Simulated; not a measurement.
# The cost of calculations on C5H8N2Si

C5H8N2Si (SMILES C=Cc1cn([SiH3])cn1) has 16 atoms, and is taken here as neutral and with spin multiplicity 1. A run at the CCSD(T)/def2-SVP level (156 basis functions) needed 48 s, on 4 threads of an Arm Neoverse V1.

Neighbour distances include: Si–N 1.78 Å, C–N 1.30 to 1.39 Å, C–C 1.34 to 1.46 Å, Si–H 1.48 to 1.49 Å. Single points, computed with an electronic-structure code. Hardware for each run: 4 threads of an Arm Neoverse V1.
- PBE0 (def2-SVPD, 228 functions; also forces): 7.8 s; energy −593.55768 hartree, HOMO–LUMO gap 5.74 eV, dipole 3.58 D
- MP2 (def2-TZVPP, 371 functions; 12 frozen orbitals): 14 s; energy −593.26221 hartree, correlation energy −1.31826 hartree
- CCSD(T) (def2-SVP, 156 functions; 12 frozen orbitals): 48 s; energy −592.68655 hartree, correlation energy −1.18322 hartree

No ratio to PBE0/def2-SVPD is drawn for MP2/def2-TZVPP or CCSD(T)/def2-SVP, since the runs differ in settings.

Another geometry was used too. Neighbour distances include: Si–N 1.75 Å, C–N 1.29 to 1.38 Å, C–C 1.33 to 1.44 Å, Si–H 1.46 Å. Single point, run with an electronic-structure code. Settings: def2-SVP (156 functions); no search from other starts. r²SCAN-D4 took 2.5 s on 4 threads of an Arm Neoverse V1. Result: energy −593.81414 hartree.

The CCSD(T)/def2-SVP run was launched with `dft run input.yaml --threads 4 --pin off --max-ram 7830MiB --events-out events.jsonl --progress --plain --runs-dir runs`.

Times are wall-clock times, each measured once on a host shared with other jobs, which makes it rough. The times of the program are those of a development build of December 2026. Unless noted, its times include a search for a lower state from other starts. The results hold for the settings shown, and need not be converged.
